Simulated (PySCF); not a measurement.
# How long does TPSSh take for IrH5?

IrH5 has 6 atoms, and is taken here with a charge of −1 and with spin multiplicity 2. A run at the TPSSh level (57 basis functions) finished in 4.6 s in PySCF, on 2 threads of an Arm Neoverse V1, building on an earlier run. Every run below took under ten seconds.

Neighbour distances: Ir–H 1.55 to 1.70 Å. Single points with forces, run with PySCF 2.14.0. Settings: Ir def2-SVP with ECP60, H def2-SVP (57 functions); unrestricted; density fitting; started from an earlier run. Each one ran with 2 threads of an Arm Neoverse V1.

| Method | Energy (hartree) | Wall time |
| --- | --- | --- |
| M06-L | −107.34367 | 4.6 s |
| r²SCAN | −107.35079 | 4.7 s |
| TPSSh | −107.28646 | 4.6 s |

No ratio to M06-L is drawn for TPSSh, because of a start from an earlier run. The highest filled level lies above zero in at least one run, where the extra charge is then held only by the finite basis.

The TPSSh run was launched with `OMP_NUM_THREADS=2 python run.py`.

Each time is the wall time of a single run on a shared host, where other jobs can slow it. Results belong to these settings; their convergence is not shown here.
